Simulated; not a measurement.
# Timings for AlNH4: PBE, CCSD(T) and more

AlNH4 has 6 atoms, and is taken here as neutral and with spin multiplicity 1. A run at the CCSD(T)/def2-TZVPP level (129 basis functions) finished in 3.3 s, on 2 threads of an Arm Neoverse V2. Every run below took under ten seconds.

Neighbour distances: Al–N 2.22 Å, Al–H 1.68 Å, N–H 1.01 to 1.02 Å. Single points, computed with an electronic-structure code. Each one ran with 2 threads of an Arm Neoverse V2.

| Method | Basis | Energy (hartree) | Correlation energy (hartree) | HOMO–LUMO gap (eV) | Wall time | Notes |
| --- | --- | --- | --- | --- | --- | --- |
| LDA | def2-TZVPP (129 functions) | −298.04536 | – | – | 0.45 s |  |
| PBE-D4 | def2-TZVPP (129 functions) | −299.37662 | – | – | 0.70 s |  |
| B97M-V | def2-TZVPP (129 functions) | −299.51925 | – | – | 3.0 s |  |
| r²SCAN-D4 | def2-TZVPP (129 functions) | −299.51842 | – | – | 1.6 s |  |
| HF | STO-3G (18 functions) | −294.96468 | – | – | 0.05 s |  |
| B3LYP-D4 | def2-TZVPP (129 functions) | −299.61953 | – | – | 0.85 s |  |
| PBE0-D4 | def2-TZVPP (129 functions) | −299.40366 | – | 3.60 | 0.80 s |  |
| ωB97M-V | def2-TZVPP (129 functions) | −299.53638 | – | – | 2.9 s |  |
| B2PLYP | def2-TZVPP (129 functions) | −299.41991 | – | – | 1.5 s | 6 frozen orbitals |
| MP2 | def2-QZVPP (247 functions) | −299.02994 | −0.32524 | – | 4.2 s | 6 frozen orbitals |
| RPA@PBE | def2-TZVPP (129 functions) | −299.21670 | −0.54326 | – | 1.3 s | 6 frozen orbitals |
| CCSD(T) | def2-TZVPP (129 functions) | −299.04038 | −0.34524 | – | 3.3 s | 6 frozen orbitals |

On like hardware and at like settings, B2PLYP/def2-TZVPP took about 0.51 times as long as B97M-V/def2-TZVPP, RPA@PBE/def2-TZVPP about 0.44 times and CCSD(T)/def2-TZVPP about 1.1 times. A ratio under one can come from fewer iterations or a quieter host. No ratio to B97M-V/def2-TZVPP is drawn for B3LYP-D4/def2-TZVPP, PBE0-D4/def2-TZVPP or MP2/def2-QZVPP, because of different settings or a very short run.

The CCSD(T)/def2-TZVPP run was launched with `dft run in.yaml --threads 2 --pin off --events-out ev --progress --plain --max-ram 4352MiB`.

Each time is the wall time of a single run on a host shared with other jobs, which makes it rough. The program was a development build of December 2026, and later builds may differ in speed. Unless noted, its times include a search for a lower state from other starts. The results hold for the settings shown, and need not be converged.
